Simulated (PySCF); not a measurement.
# C3H4BBr2F2 at 2 levels of theory: results, times and hardware

C3H4BBr2F2 (SMILES C=C([BH-](Br)Br)C(F)F) has 12 atoms, and is taken here with a charge of −1 and with spin multiplicity 1. A run at the B3LYP/def2-SVP level (168 basis functions) finished in 21 s in PySCF, on 1 thread of an Arm Neoverse N1.

Neighbour distances include: B–Br 2.03 Å, C–F 1.37 Å, C–C 1.33 to 1.51 Å, B–C 1.60 Å. NMR calculation, run with PySCF 2.14.0 (with in-house routines). Settings: pcSseg-1 (204 functions); density fitting; continuum solvent, water. mPW1PW91 took 59 s on 1 thread of an Arm Neoverse N1. Result: mean C shielding 47.6 ppm, mean H shielding 26.02 ppm, HOMO–LUMO gap 6.90 eV.

The geometry is the same as above. Single point, computed with PySCF 2.14.0 (with in-house routines). Settings: def2-SVP (168 functions); density fitting; continuum solvent, water. B3LYP took 21 s on 1 thread of an Arm Neoverse N1. Result: energy −5488.95473 hartree, HOMO–LUMO gap 6.43 eV.

Times are wall-clock times, each measured once on a shared host, where other jobs can slow it. The results hold for the settings shown, and need not be converged.
